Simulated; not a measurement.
# How long does CCSD(T) take for C3H3F5O?

C3H3F5O (SMILES OC(C(F)F)C(F)(F)F) has 12 atoms, and is taken here as neutral and with spin multiplicity 1. A run at the CCSD(T)/def2-SVP level (141 basis functions) needed 55 s, on 4 threads of an Arm Neoverse V1.

Neighbour distances include: C–F 1.33 to 1.36 Å, C–O 1.38 Å, C–C 1.53 Å, O–H 0.97 Å. Single points, computed with an electronic-structure code. Each one ran with 4 threads of an Arm Neoverse V1.

| Method | Basis | Energy (hartree) | Correlation energy (hartree) | Wall time | Notes |
| --- | --- | --- | --- | --- | --- |
| MP2 | def2-TZVPP (321 functions) | −689.67386 | −1.95750 | 9.6 s | 9 frozen orbitals |
| CCSD(T) | def2-SVP (141 functions) | −688.43177 | −1.56421 | 55 s | 9 frozen orbitals |

No ratio is drawn from the two times, since the runs differ in settings.

Another geometry was used too. Neighbour distances include: C–F 1.33 to 1.36 Å, C–O 1.39 Å, C–C 1.54 Å, O–H 0.97 Å. Single point, run with an electronic-structure code. Settings: def2-SVP (141 functions); no search from other starts. r²SCAN-D4 took 2.0 s on 4 threads of an Arm Neoverse V1. Result: energy −689.73074 hartree.

The CCSD(T)/def2-SVP run was launched with `dft run input.yaml --threads 4 --pin off --max-ram 7830MiB --events-out events.jsonl --progress --plain --runs-dir runs`.

Each time is the wall time of a single run on a shared host, where other jobs can slow it. The program was a development build of December 2026, and later builds may differ in speed. Unless noted, its times include a search for a lower state from other starts. Results belong to these settings; their convergence is not shown here.
